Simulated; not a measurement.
# How long does r²SCAN take for C5H3FO3?

C5H3FO3 (SMILES O=C1C=C(F)C(=O)CO1) has 12 atoms, and is taken here as neutral and with spin multiplicity 1. A run at the r²SCAN-D4/def2-SVP level (141 basis functions) took 1.6 s, on 4 threads of an Arm Neoverse V2.

Neighbour distances: C–F 1.33 Å, C–O 1.20 to 1.41 Å, C–C 1.34 to 1.52 Å, C–H 1.08 to 1.10 Å. Single points, run with an electronic-structure code. Each run used 4 threads of an Arm Neoverse V2.
- r²SCAN-D4 (def2-SVP, 141 functions; no search from other starts): 1.6 s; energy −517.17688 hartree
- HF (STO-3G, 48 functions): 0.20 s; energy −508.27229 hartree

No cost ratio is given, since the runs differ in settings.

The r²SCAN-D4/def2-SVP run was launched with `dft run input.yaml --threads 4 --pin off --max-ram 7830MiB --events-out events.jsonl --progress --plain --runs-dir runs`.

Each time is the wall time of a single run on a shared host, where other jobs can slow it. The program was a development build of December 2026, and later builds may differ in speed. Unless noted, its times include a search for a lower state from other starts. The results hold for the settings shown, and need not be converged.
